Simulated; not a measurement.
# Timings for Ge2NH7: HF and r²SCAN

Ge2NH7 has 10 atoms, and is taken here as neutral and with spin multiplicity 1. A run at the r²SCAN-D4/def2-SVP level (113 basis functions) needed 4.2 s, on 1 thread of an Arm Neoverse V1. Every run below took under ten seconds.

Neighbour distances: Ge–N 2.18 Å, Ge–H 1.63 to 1.75 Å, N–H 1.01 to 1.03 Å. No bond of normal length joins GeH2 and GeNH5, which come within 1.71 Å. Single points, run with an electronic-structure code. Hardware for each run: 1 thread of an Arm Neoverse V1.

| Method | Basis | Energy (hartree) | Wall time | Notes |
| --- | --- | --- | --- | --- |
| r²SCAN-D4 | def2-SVP (113 functions) | −4212.30367 | 4.2 s | no search from other starts |
| HF | STO-3G (48 functions) | −4161.14981 | 0.42 s |  |

No cost ratio is given, since the runs differ in settings.

The r²SCAN-D4/def2-SVP run was launched with `dft run input.yaml --threads 1 --pin off --max-ram 2610MiB --events-out events.jsonl --progress --plain --runs-dir runs`.

Each time is the wall time of a single run on a host shared with other jobs, which makes it rough. The program was a development build of December 2026, and later builds may differ in speed. Unless noted, its times include a search for a lower state from other starts. The results hold for the settings shown, and need not be converged.
